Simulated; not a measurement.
# C3H5BInN: results and run times by method

C3H5BInN has 11 atoms, and is taken here as neutral and with spin multiplicity 1. A run at the CCSD(T)/def2-TZVPP level (275 basis functions) needed 5.7 min, on 4 threads of an Arm Neoverse V2. Every run below took under ten minutes.

Neighbour distances include: In–N 2.40 Å, In–C 2.10 to 2.66 Å, In–B 2.19 Å, C–N 1.47 Å. Single points, computed with an electronic-structure code. Settings: core potential. Each run used 4 threads of an Arm Neoverse V2.

| Method | Basis | Energy (hartree) | Correlation energy (hartree) | HOMO–LUMO gap (eV) | Dipole (D) | Wall time | Notes |
| --- | --- | --- | --- | --- | --- | --- | --- |
| LDA | def2-TZVPP (275 functions) | −384.90763 | – | 2.70 | – | 1.4 s |  |
| revPBE-D4 | def2-TZVPP (275 functions) | −387.06174 | – | 2.80 | – | 2.4 s |  |
| B97M-V | def2-TZVPP (275 functions) | −387.04368 | – | 2.90 | – | 11 s |  |
| r²SCAN-D4 | def2-TZVPP (275 functions) | −386.99123 | – | 3.05 | 2.91 | 6.0 s | also forces |
| HSE06-D4 | def2-TZVPP (275 functions) | −386.78604 | – | 3.64 | – | 3.9 s |  |
| LC-ωPBE | def2-TZVPP (275 functions) | −386.90728 | – | 8.75 | – | 3.0 s |  |
| PBE0-D4 | def2-TZVPP (275 functions) | −386.79893 | – | 4.39 | – | 3.5 s |  |
| B2PLYP | def2-TZVPP (275 functions) | −386.65497 | – | – | – | 7.5 s | 9 frozen orbitals |
| MP2 | def2-QZVPP (517 functions) | −386.13994 | −1.30722 | – | – | 32 s | 9 frozen orbitals |
| RPA@PBE | def2-TZVPP (275 functions) | −386.41258 | −1.65560 | – | – | 11 s | 9 frozen orbitals |
| CCSD(T) | def2-TZVPP (275 functions) | −385.96105 | −1.13792 | – | – | 5.7 min | 9 frozen orbitals |

At the same numerical settings on the same kind of machine, B2PLYP/def2-TZVPP took about 5.2 times as long as LDA/def2-TZVPP, RPA@PBE/def2-TZVPP about 7.2 times and CCSD(T)/def2-TZVPP about 230 times. No ratio to LDA/def2-TZVPP is drawn for r²SCAN-D4/def2-TZVPP or MP2/def2-QZVPP, since the runs differ in settings.

The CCSD(T)/def2-TZVPP run was launched with `dft run in.yaml --threads 4 --pin off --events-out ev --progress --plain --max-ram 10444MiB`.

Each time is the wall time of a single run on a shared host, where other jobs can slow it. The program was a development build of December 2026, and later builds may differ in speed. Unless noted, its times include a search for a lower state from other starts. Results belong to these settings; their convergence is not shown here.
